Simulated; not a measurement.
# How long does CCSD(T) take for C5H4BF3S?

C5H4BF3S (SMILES FC(F)(F)C1=CB(S)C=C1) has 14 atoms, and is taken here as neutral and with spin multiplicity 1. A run at the CCSD(T)/def2-SVP level (164 basis functions) needed 5.5 min, on 2 threads of an Arm Neoverse N1. Every run below took under ten minutes.

Neighbour distances include: B–S 1.77 Å, C–F 1.33 to 1.34 Å, C–C 1.34 to 1.50 Å, B–C 1.57 to 1.58 Å. Single points, run with an electronic-structure code. Hardware for each run: 2 threads of an Arm Neoverse N1.
- MP2 (def2-TZVPP, 377 functions; 14 frozen orbitals): 65 s; energy −914.21231 hartree, correlation energy −1.77975 hartree
- CCSD(T) (def2-SVP, 164 functions; 14 frozen orbitals): 5.5 min; energy −913.18453 hartree, correlation energy −1.49829 hartree

No cost ratio is given, since the runs differ in settings.

Another geometry was used too. Neighbour distances include: B–S 1.75 Å, C–F 1.34 to 1.35 Å, C–C 1.34 to 1.50 Å, B–C 1.57 to 1.58 Å. Single point, run with an electronic-structure code. Settings: def2-SVP (164 functions); no search from other starts. r²SCAN-D4 took 8.1 s on 2 threads of an Arm Neoverse N1. Result: energy −914.72184 hartree, HOMO–LUMO gap 2.28 eV.

The CCSD(T)/def2-SVP run was launched with `dft run input.yaml --threads 2 --pin off --max-ram 5220MiB --events-out events.jsonl --progress --plain --runs-dir runs`.

Times are wall-clock times, each measured once on a shared host, where other jobs can slow it. The program was a development build of December 2026, and later builds may differ in speed. Unless noted, its times include a search for a lower state from other starts. The results hold for the settings shown, and need not be converged.
